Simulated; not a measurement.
C3H8BBr at 4 levels of theory: results, times and hardware

C3H8BBr (SMILES CCB(C)Br) has 13 atoms, and is taken here as neutral and with spin multiplicity 1. A run at the CCSD(T)/def2-SVP level (128 basis functions) took 41 s, on 2 threads of an Intel Xeon at 2.5 GHz (Skylake/Cascade Lake). Every run below took under a minute.

Neighbour distances: B–Br 1.96 Å, C–C 1.55 Å, B–C 1.57 Å, C–H 1.09 to 1.10 Å. Single points, computed with an electronic-structure code. Hardware for each run: 2 threads of an Intel Xeon at 2.5 GHz (Skylake/Cascade Lake).

Method   Basis                       Energy (hartree)  Correlation energy (hartree)  HOMO–LUMO gap (eV)  Dipole (D)  Wall time  Notes
PBE0     def2-SVPD (185 functions)   −2717.30559       –                             6.74                1.93        15 s       also forces
MP2      def2-TZVPP (284 functions)  −2716.37434       −0.90552                      –                   –           20 s       13 frozen orbitals
CCSD(T)  def2-SVP (128 functions)    −2715.82398       −0.82343                      –                   –           41 s       13 frozen orbitals

No ratio to PBE0/def2-SVPD is drawn for MP2/def2-TZVPP or CCSD(T)/def2-SVP, since the runs differ in settings.

Another geometry was used too. Neighbour distances: B–Br 1.88 Å, C–C 1.53 Å, B–C 1.58 Å, C–H 1.09 to 1.10 Å. Single point, computed with an electronic-structure code. Settings: def2-SVP (128 functions); no search from other starts. r²SCAN-D4 took 4.5 s on 2 threads of an Intel Xeon at 2.5 GHz (Skylake/Cascade Lake). Result: energy −2717.67323 hartree.

The CCSD(T)/def2-SVP run was launched with:
    dft run input.yaml --threads 2 --pin off --max-ram 4350MiB --events-out events.jsonl --progress --plain --runs-dir runs

Each time is the wall time of a single run on a host shared with other jobs, which makes it rough. The times of the program are those of a development build of December 2026. Unless noted, its times include a search for a lower state from other starts. The results hold for the settings shown, and need not be converged.
